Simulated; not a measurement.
# What HF and r²SCAN cost for CF3NOTi

CF3NOTi has 7 atoms, and is taken here as neutral and with spin multiplicity 3, which need not be its ground state. A run at the r²SCAN-D4/def2-SVP level (115 basis functions) took 8.4 s, on 2 threads of an Arm Neoverse V2.

Neighbour distances include: Ti–F 1.70 Å, Ti–O 2.12 Å, Ti–N 1.98 Å, Ti–C 2.43 Å. Single points, run with an electronic-structure code. Settings: unrestricted. Hardware for each run: 2 threads of an Arm Neoverse V2.
- r²SCAN-D4 (def2-SVP, 115 functions; no search from other starts): 8.4 s; energy −1316.50002 hartree
- HF (STO-3G, 48 functions): 2.1 s; energy −1299.19884 hartree

No cost ratio is given, since the runs differ in settings.

The r²SCAN-D4/def2-SVP run was launched with `dft run input.yaml --threads 2 --pin off --max-ram 5220MiB --events-out events.jsonl --progress --plain --runs-dir runs`.

Each time is the wall time of a single run on a host shared with other jobs, which makes it rough. The program was a development build of December 2026, and later builds may differ in speed. Unless noted, its times include a search for a lower state from other starts. The results hold for the settings shown, and need not be converged.
